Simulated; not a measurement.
# The cost of calculations on C3H4ClFNa

C3H4ClFNa has 10 atoms, and is taken here with a charge of +1 and with spin multiplicity 1. A run at the CCSD(T)/def2-SVP level (109 basis functions) took 17 s, on 2 threads of an Arm Neoverse V1. Every run below took under a minute.

Neighbour distances include: Na–Cl 2.77 Å, C–Cl 1.77 Å, Na–F 2.22 Å, C–F 1.40 Å. Single points, run with an electronic-structure code. Each run used 2 threads of an Arm Neoverse V1.
- PBE0 (def2-SVPD, 160 functions; also forces): 6.3 s; energy −838.03365 hartree, HOMO–LUMO gap 6.50 eV
- MP2 (def2-TZVPP, 254 functions; 10 frozen orbitals): 9.0 s; energy −837.73787 hartree, correlation energy −1.09025 hartree
- CCSD(T) (def2-SVP, 109 functions; 10 frozen orbitals): 17 s; energy −836.97570 hartree, correlation energy −0.79320 hartree

No ratio to PBE0/def2-SVPD is drawn for MP2/def2-TZVPP or CCSD(T)/def2-SVP, since the runs differ in settings.

Another geometry was used too. Neighbour distances include: Na–Cl 2.59 Å, C–Cl 1.71 Å, Na–F 2.02 Å, C–F 1.39 Å. Single point, run with an electronic-structure code. Settings: def2-SVP (109 functions); no search from other starts. r²SCAN-D4 took 2.8 s on 2 threads of an Arm Neoverse V1. Result: energy −838.33186 hartree.

The CCSD(T)/def2-SVP run was launched with `dft run input.yaml --threads 2 --pin off --max-ram 4350MiB --events-out events.jsonl --progress --plain --runs-dir runs`.

Each time is the wall time of a single run on a shared host, where other jobs can slow it. The program was a development build of December 2026, and later builds may differ in speed. Unless noted, its times include a search for a lower state from other starts. Results belong to these settings; their convergence is not shown here.
